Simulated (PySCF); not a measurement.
# C7H7ClOSi: results and run times by method

C7H7ClOSi (SMILES O=C(Cl)c1ccc([SiH3])cc1) has 17 atoms, and is taken here as neutral and with spin multiplicity 1. An NMR calculation at the PBE0/pcSseg-1 level (219 basis functions) needed 46 s in PySCF, on 1 thread of an Arm Neoverse V2. Every run below took under a minute.

Neighbour distances include: C–Cl 1.79 Å, Si–C 1.88 Å, C–O 1.19 Å, C–C 1.39 to 1.48 Å. NMR calculations, run with PySCF 2.14.0 (with in-house routines). Settings: pcSseg-1 (219 functions); density fitting. Hardware for each run: 1 thread of an Arm Neoverse V2.

| Method | Mean C shielding (ppm) | Mean H shielding (ppm) | HOMO–LUMO gap (eV) | Wall time | Notes |
| --- | --- | --- | --- | --- | --- |
| PBE0 | 38.4 | 24.54 | 5.53 | 46 s | continuum solvent, methanol |
| WP04 | 26.6 | 25.43 | 4.66 | 45 s |  |

No ratio is drawn from the two times, since the runs differ in settings.

Each time is the wall time of a single run on a shared host, where other jobs can slow it. Results belong to these settings; their convergence is not shown here.
